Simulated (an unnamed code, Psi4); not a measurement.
# C2H6Be at 6 levels of theory: results, times and hardware

C2H6Be has 9 atoms, and is taken here as neutral and with spin multiplicity 3, which need not be its ground state. A run at the CCSD(T)/def2-TZVPP level (165 basis functions) took 87 s in the unnamed code, on 2 threads of an Intel Xeon at 2.7 GHz. Every run below took under five minutes.

Neighbour distances: Be–C 1.68 Å, C–H 1.10 Å. Single points, computed with the unnamed code. Settings: def2-TZVP (117 functions); unrestricted; no search from other starts. Each run used 4 threads of an Arm Neoverse V2.

| Method | Energy (hartree) | Wall time | Notes |
| --- | --- | --- | --- |
| PBE-D4 | −94.22917 | 2.5 s | started from an earlier run |
| r²SCAN-D4 | −94.31205 | 7.5 s | started from an earlier run |
| PBE0-D4 | −94.24126 | 7.5 s |  |

No ratio to PBE-D4 is drawn for r²SCAN-D4 or PBE0-D4, because of different settings or a start from an earlier run.

Another geometry was used too. Neighbour distances: Be–C 1.72 to 1.73 Å, C–H 1.09 Å. Single points, run with Psi4 1.11. Settings: 6-311+G** (102 functions); unrestricted. Each one ran with 1 thread of an Intel Xeon 6975P-C (Granite Rapids).

| Method | Energy (hartree) | Correlation energy (hartree) | Notes |
| --- | --- | --- | --- |
| DSD-PBEP86 | −94.12835 | – | 2 frozen orbitals; density fitting for correlation |
| MP3 | −94.05262 | −0.40644 | 2 frozen orbitals |

Another geometry was used too. Neighbour distances: Be–C 1.84 Å, C–H 1.10 to 1.11 Å. Single point, run with the unnamed code. Settings: def2-TZVPP (165 functions); unrestricted. CCSD(T) (2 frozen orbitals) took 87 s on 2 threads of an Intel Xeon at 2.7 GHz. Result: energy −94.24554 hartree, correlation energy −0.47621 hartree.

The CCSD(T)/def2-TZVPP run was launched with `dft run input.yaml --threads 2 --pin off --max-ram 4350MiB --events-out events.jsonl --progress --plain --runs-dir runs`.

Each time is the wall time of a single run on a host shared with other jobs, which makes it rough. The times of the unnamed code are those of a development build of December 2026. Unless noted, its times include a search for a lower state from other starts. Results belong to these settings; their convergence is not shown here.
